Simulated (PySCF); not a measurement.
# What PBE and PBE0 cost for C3H7Se

C3H7Se (SMILES CCC[Se-]) has 11 atoms, and is taken here with a charge of −1 and with spin multiplicity 1. A TDDFT calculation at the PBE0/def2-SVPD level (157 basis functions) finished in 9.7 s in PySCF, on 1 thread of an AMD EPYC 9R14 (Zen 4). Every run below took under a minute.

Neighbour distances: C–Se 1.96 Å, C–C 1.51 to 1.52 Å, C–H 1.09 Å. TDDFT calculations with polarisability, computed with PySCF 2.14.0 (with in-house routines). Settings: def2-SVPD (157 functions); density fitting. Each run used 1 thread of an AMD EPYC 9R14 (Zen 4).
- PBE (1 singlet): 13 s; lowest singlet excitation 2.22 eV, HOMO–LUMO gap 2.21 eV
- PBE0 (6 singlets and 2 triplets): 9.7 s; lowest singlet excitation 2.99 eV, HOMO–LUMO gap 3.79 eV

No cost ratio is given, since the runs differ in settings.

Times are wall-clock times, each measured once on a host shared with other jobs, which makes it rough. Results belong to these settings; their convergence is not shown here.
